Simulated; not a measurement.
# CH6BSi at 4 levels of theory: results, times and hardware

CH6BSi (SMILES C=[BH-][SiH3]) has 9 atoms, and is taken here with a charge of −1 and with spin multiplicity 1. A run at the CCSD(T)/def2-SVPD level (112 basis functions) needed 4.5 s, on 2 threads of an Arm Neoverse V2. Every run below took under ten seconds.

Neighbour distances include: B–Si 2.01 Å, B–C 1.45 Å, Si–H 1.52 Å, C–H 1.10 Å. Single points, computed with an electronic-structure code. Each one ran with 2 threads of an Arm Neoverse V2.

| Method | Basis | Energy (hartree) | Correlation energy (hartree) | HOMO–LUMO gap (eV) | Wall time | Notes |
| --- | --- | --- | --- | --- | --- | --- |
| PBE0 | def2-TZVPD (171 functions) | −355.87317 | – | 4.55 | 2.5 s | also forces |
| MP2 | def2-TZVPPD (224 functions) | −355.41483 | −0.43520 | – | 2.5 s | 7 frozen orbitals |
| CCSD(T) | def2-SVPD (112 functions) | −355.24720 | −0.43763 | – | 4.5 s | 7 frozen orbitals |

No ratio to PBE0/def2-TZVPD is drawn for MP2/def2-TZVPPD or CCSD(T)/def2-SVPD, since the runs differ in settings.

Another geometry was used too. Neighbour distances include: B–Si 1.95 Å, B–C 1.44 Å, Si–H 1.50 to 1.51 Å, C–H 1.10 Å. Single point, run with an electronic-structure code. Settings: def2-SVPD (112 functions); no search from other starts. r²SCAN-D4 took 1.4 s on 2 threads of an Arm Neoverse V2. Result: energy −355.84126 hartree.

The CCSD(T)/def2-SVPD run was launched with `dft run input.yaml --threads 2 --pin off --max-ram 4350MiB --events-out events.jsonl --progress --plain --runs-dir runs`.

Each time is the wall time of a single run on a host shared with other jobs, which makes it rough. The times of the program are those of a development build of December 2026. Unless noted, its times include a search for a lower state from other starts. The results hold for the settings shown, and need not be converged.
